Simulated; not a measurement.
C6H9ClSi at 3 levels of theory: results, times and hardware

C6H9ClSi (SMILES C=C1C=C[SiH2]CC1Cl) has 17 atoms, and is taken here as neutral and with spin multiplicity 1. A run at the CCSD(T)/def2-SVP level (165 basis functions) took 69 s, on 4 threads of an Arm Neoverse V1. Every run below took under five minutes.

Neighbour distances include: C–Cl 1.85 Å, Si–C 1.87 to 1.90 Å, C–C 1.35 to 1.53 Å, Si–H 1.49 Å. Single points, computed with an electronic-structure code. Each run used 4 threads of an Arm Neoverse V1.

Method   Basis                       Energy (hartree)  Correlation energy (hartree)  Wall time  Notes
MP2      def2-TZVPP (396 functions)  −982.24691        −1.28601                      23 s       16 frozen orbitals
CCSD(T)  def2-SVP (165 functions)    −981.60413        −1.15646                      69 s       16 frozen orbitals

No ratio is drawn from the two times, since the runs differ in settings.

Another geometry was used too. Neighbour distances include: C–Cl 1.80 Å, Si–C 1.87 to 1.90 Å, C–C 1.33 to 1.52 Å, Si–H 1.46 to 1.47 Å. Single point, run with an electronic-structure code. Settings: def2-SVP (165 functions); no search from other starts. r²SCAN-D4 took 3.3 s on 4 threads of an Arm Neoverse V1. Result: energy −983.11880 hartree.

The CCSD(T)/def2-SVP run was launched with:
    dft run input.yaml --threads 4 --pin off --max-ram 7830MiB --events-out events.jsonl --progress --plain --runs-dir runs

Times are wall-clock times, each measured once on a host shared with other jobs, which makes it rough. The times of the program are those of a development build of December 2026. Unless noted, its times include a search for a lower state from other starts. The results hold for the settings shown, and need not be converged.
